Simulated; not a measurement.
The cost of calculations on CH3AlOS

CH3AlOS (SMILES [OH][AlH][CH]=S) has 7 atoms, and is taken here as neutral and with spin multiplicity 1. A run at the CCSD(T)/def2-TZVPP level (188 basis functions) needed 51 s, on 2 threads of an Arm Neoverse V1. Every run below took under a minute.

Neighbour distances include: C–S 1.62 Å, Al–O 1.69 Å, Al–C 1.98 Å, Al–H 1.58 Å. Single points, computed with an electronic-structure code. Each one ran with 2 threads of an Arm Neoverse V1.

Method      Basis                       Energy (hartree)  Correlation energy (hartree)  HOMO–LUMO gap (eV)  Dipole (D)  Wall time  Notes
BLYP-D4     def2-TZVPP (188 functions)  −755.83820        –                             1.28                –           2.8 s
revPBE-D4   def2-TZVPP (188 functions)  −755.69981        –                             1.28                –           2.6 s
B97M-V      def2-TZVPP (188 functions)  −755.66653        –                             1.65                –           8.5 s
r²SCAN-D4   def2-TZVPP (188 functions)  −755.73183        –                             1.51                1.23        5.5 s      also forces
HSE06-D4    def2-TZVPP (188 functions)  −755.44591        –                             2.56                –           3.3 s
PBE0-D4     def2-TZVPP (188 functions)  −755.46510        –                             3.34                –           2.9 s
r²SCAN0-D4  def2-TZVPP (188 functions)  −755.70426        –                             3.50                –           5.5 s
B2PLYP      def2-TZVPP (188 functions)  −755.52497        –                             –                   –           7.0 s      12 frozen orbitals
MP2         def2-QZVPP (344 functions)  −754.74090        −0.69612                      –                   –           18 s       12 frozen orbitals
RPA@PBE     def2-TZVPP (188 functions)  −755.02928        −1.05796                      –                   –           7.5 s      12 frozen orbitals
CCSD(T)     def2-TZVPP (188 functions)  −754.72769        −0.70688                      –                   –           51 s       12 frozen orbitals

At the same numerical settings on the same kind of machine, B2PLYP/def2-TZVPP took about 2.5 times as long as BLYP-D4/def2-TZVPP, RPA@PBE/def2-TZVPP about 2.7 times and CCSD(T)/def2-TZVPP about 18 times. No ratio to BLYP-D4/def2-TZVPP is drawn for r²SCAN-D4/def2-TZVPP or MP2/def2-QZVPP, since the runs differ in settings.

The CCSD(T)/def2-TZVPP run was launched with:
    dft run in.yaml --threads 2 --pin off --events-out ev --progress --plain --max-ram 4352MiB

Times are wall-clock times, each measured once on a shared host, where other jobs can slow it. The times of the program are those of a development build of December 2026. Unless noted, its times include a search for a lower state from other starts. Results belong to these settings; their convergence is not shown here.
